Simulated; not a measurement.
What PBE and HSE06 cost for W31S65

The system is a supercell of composition W31S65 with a charge of −1 per cell. A run at the HSE06 level (96 atoms, 1×1×1 shifted k mesh) took 2.5 min, on one NVIDIA H100 GPU and 5 threads of an AMD EPYC 7R13 (Zen 3), building on an earlier run.

Cell: 96 atoms, edges of 12.508, 12.508 and 12.165 Å, angles of 90°, 90° and 120°, 17.17 Å³ per atom. Single points with forces, computed with an electronic-structure code. Settings: spin-polarised; total moment held. Hardware for each run: one NVIDIA H100 GPU and 5 threads of an AMD EPYC 7R13 (Zen 3).

Method  Basis                         k mesh         Gap (eV)  Largest force (eV/Å)  Net moment (μB)  Wall time  Notes
PBE     PAW (an earlier set), 420 eV  2×2×2 shifted  0.18      0.094                 1.00             39 s       started from an earlier run; also populations, field gradients and analysis of states
r²SCAN  PAW (an earlier set), 500 eV  1×1×1 shifted  0.34      0.310                 1.00             17 s
HSE06   PAW (an earlier set), 420 eV  1×1×1 shifted  –         0.541                 –                2.5 min    started from an earlier run; also populations, field gradients and analysis of states

No ratio to PBE is drawn for r²SCAN or HSE06, since the runs differ in settings. At one k point in this cell, the results of HSE06 may be off.

Each time is the wall time of a single run on a shared host, where other jobs can slow it. Other jobs may have used the GPU too. The times of the program are those of a development build of December 2026. With spin, its times can include a search for a lower state. Gaps lie between the cell's highest filled and lowest empty level on the k mesh. The results hold for the settings shown, and need not be converged.
